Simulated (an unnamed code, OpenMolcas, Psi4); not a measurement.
# TaF5: results and run times by method

TaF5 has 6 atoms, and is taken here with a charge of +1 and with spin multiplicity 2. A run at the CCSD(T)/def2-SVP level (102 basis functions) needed 12 min in the unnamed code, on 1 thread of an Intel Xeon 6975P-C (Granite Rapids).

Neighbour distances: Ta–F 1.85 to 1.88 Å. Single points, run with the unnamed code. Settings: def2-SVP (102 functions); unrestricted; core potential. Hardware for each run: 1 thread of an Intel Xeon 6975P-C (Granite Rapids).

| Method | Energy (hartree) | Correlation energy (hartree) | Wall time | Notes |
| --- | --- | --- | --- | --- |
| PBE | −555.27109 | – | 62 s |  |
| SVWN5 | −552.44872 | – | 39 s |  |
| r²SCAN | −555.50646 | – | 3.6 min |  |
| HF | −552.96567 | – | 52 s |  |
| B3LYP | −555.67358 | – | 72 s |  |
| PBE0 | −555.16002 | – | 73 s |  |
| ωB97X | −555.53340 | – | 6.5 min |  |
| B2PLYP | −555.12600 | – | 3.5 min | 5 frozen orbitals |
| MP2 | −554.15097 | −1.18531 | 1.9 min | 5 frozen orbitals |
| CCSD(T) | −554.18238 | −1.21671 | 12 min | 5 frozen orbitals |

No ratio to PBE is drawn for the higher levels, because of different settings or searches for a lower state. MP2 gives 97 % of the correlation energy of CCSD(T).

The geometry is the same as above. Single points, computed with Psi4 1.11. Settings: def2-SVP (102 functions); unrestricted; core potential.

| Method | Energy (hartree) | Correlation energy (hartree) | Notes |
| --- | --- | --- | --- |
| r²SCAN | −555.50632 | – | also forces |
| HF | −552.93498 | – | also forces |
| ωB97X | −555.52996 | – | also forces |
| DSD-PBEP86 | −554.61243 | – | 5 frozen orbitals; density fitting for correlation |
| MP2 | −554.14855 | −1.21357 | 5 frozen orbitals |
| MP3 | −554.10664 | −1.17166 | 5 frozen orbitals |

The geometry is the same as above. Single points, run with OpenMolcas 26.06. Settings: def2-SVP (102 functions); unrestricted; core potential. Each one ran with 1 thread of an Intel Xeon Platinum 8259CL (Cascade Lake).

| Method | Energy (hartree) |
| --- | --- |
| PBE | −555.27109 |
| r²SCAN | −555.50651 |
| HF | −552.94055 |
| B3LYP | −555.67358 |

The CCSD(T) run was launched with `dft run in.yaml --threads 1 --pin off --max-ram 3480MiB --events-out events.jsonl --progress --plain --runs-dir runs`.

Each time is the wall time of a single run on a host shared with other jobs, which makes it rough. The times of the unnamed code are those of a development build of December 2026. Unless noted, its times include a search for a lower state from other starts. Results belong to these settings; their convergence is not shown here.
